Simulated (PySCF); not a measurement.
C3H5, doublet, SMILES `[CH2]C=C`.

Computed with PySCF, cc-pVDZ basis, geometry: GFN2-xTB.

Input script:

```python
import numpy as np
from pyscf import gto, scf, dft, mcscf, mrpt
from pyscf.mcscf import avas

def solve(mol, dm0=None, hcore=None):
    mf = scf.ROHF(mol) if mol.spin else scf.RHF(mol)
    mf = mf.density_fit(auxbasis='def2-universal-jkfit')
    mf.conv_tol, mf.max_cycle = 1e-9, 80
    if hcore is not None:
        mf.get_hcore = lambda *args: hcore
    mf.kernel(dm0)
    if not mf.converged:
        mf = mf.newton().run(mf.mo_coeff, mf.mo_occ, max_cycle=30)
    assert mf.converged, 'SCF not converged'
    return mf

mol = gto.M(atom='''
C      1.21302     0.19622     0.00000
C     -0.00001    -0.44524     0.00000
C     -1.21297     0.19627     0.00000
H      2.13923    -0.34822     0.00000
H      1.26929     1.27072     0.00000
H     -0.00030    -1.52867     0.00000
H     -2.13921    -0.34813     0.00000
H     -1.26920     1.27077     0.00000
''', basis='cc-pvdz', charge=0, spin=1, verbose=4)
mf = solve(mol)
ncas, nel, orbs = avas.avas(mf, ['C 2pz'], threshold=0.5, openshell_option=3)
print('active space', nel, ncas)
assert 2 <= ncas <= 10, 'active space too large or empty'
mc = mcscf.CASSCF(mf, ncas, nel)
mc.natorb, mc.max_cycle_macro = True, 60
mc.fix_spin_(ss=mol.spin / 2 * (mol.spin / 2 + 1))
mc.kernel(orbs)
occ = mc.mo_occ[mc.ncore:mc.ncore + ncas]
print('natural occupations', occ.round(4))
e2 = mrpt.NEVPT(mc).kernel()
out = dict(c=mc.mo_coeff[:, mc.ncore:mc.ncore + ncas], occ=occ, e=mc.e_tot, e2=e2, ehf=mf.e_tot, ok=mc.converged, nel=nel, w0=abs(mc.ci).max() ** 2, dm=mc.make_rdm1())
# the other spin state at the same geometry
other = mol.copy().set(spin=3).build()
mo = scf.ROHF(other).density_fit(auxbasis='def2-universal-jkfit').run()
na = (nel + other.spin) // 2
m2 = mcscf.CASSCF(mo, ncas, (na, nel - na))
m2.natorb = True
m2.fix_spin_(ss=other.spin / 2 * (other.spin / 2 + 1))
m2.kernel(mc.mo_coeff)
e2o = mrpt.NEVPT(m2).kernel()
print('other state above this one / eV: CASSCF', (m2.e_tot - mc.e_tot) * 27.211386, 'NEVPT2', (m2.e_tot + e2o - mc.e_tot - e2) * 27.211386)
np.savez('result.npz', eo=m2.e_tot, e2o=e2o, oko=m2.converged, occo=m2.mo_occ[mc.ncore:mc.ncore + ncas], co=m2.mo_coeff[:, mc.ncore:mc.ncore + ncas], **out)
```

Run with:

```sh
OMP_NUM_THREADS=1 python input.py
```

19 s on 1 thread of Intel(R) Xeon(R) Processor @ 2.30GHz (shared host), peak memory 0.26 GiB

[The picture that belongs here is missing.]

Natural orbitals of the π active space, CASSCF(3,3), doublet state, in order of falling occupation.

What are the natural occupation numbers?

A 1.91, B 1.00, C 0.09.

How multiconfigurational is the state?

The leading determinant weighs 0.93; the effective number of unpaired electrons, Σ n²(2−n)², is 1.06. The active space lowers the energy by 1.05 eV against Hartree–Fock.

Where does the lowest quartet lie relative to the doublet, at this geometry and within this active space?

6.39 eV above it by NEVPT2 (+5.80 eV by CASSCF).
